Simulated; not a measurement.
# What r²SCAN and CCSD(T) cost for C4H6GeOSe

C4H6GeOSe (SMILES Oc1c[se][c]([GeH3])c1) has 13 atoms, and is taken here as neutral and with spin multiplicity 1. A run at the CCSD(T)/def2-SVP level (164 basis functions) needed 4.3 min, on 2 threads of an AMD EPYC (Zen 3). Every run below took under five minutes.

Neighbour distances include: C–Se 1.87 to 1.89 Å, Ge–C 1.95 Å, C–O 1.36 Å, C–C 1.37 to 1.44 Å. Single points, run with an electronic-structure code. Hardware for each run: 2 threads of an AMD EPYC (Zen 3).
- MP2 (def2-TZVPP, 335 functions; 23 frozen orbitals): 54 s; energy −4706.49466 hartree, correlation energy −1.40850 hartree
- CCSD(T) (def2-SVP, 164 functions; 23 frozen orbitals): 4.3 min; energy −4705.51167 hartree, correlation energy −1.25174 hartree

No ratio is drawn from the two times, since the runs differ in settings.

Another geometry was used too. Neighbour distances include: C–Se 1.85 to 1.87 Å, Ge–C 1.94 Å, C–O 1.36 Å, C–C 1.36 to 1.42 Å. Single point, computed with an electronic-structure code. Settings: def2-SVP (164 functions); no search from other starts. r²SCAN-D4 took 8.1 s on 2 threads of an AMD EPYC (Zen 3). Result: energy −4708.92366 hartree, HOMO–LUMO gap 3.99 eV.

The CCSD(T)/def2-SVP run was launched with `dft run input.yaml --threads 2 --pin off --max-ram 5220MiB --events-out events.jsonl --progress --plain --runs-dir runs`.

Each time is the wall time of a single run on a host shared with other jobs, which makes it rough. The program was a development build of December 2026, and later builds may differ in speed. Unless noted, its times include a search for a lower state from other starts. The results hold for the settings shown, and need not be converged.
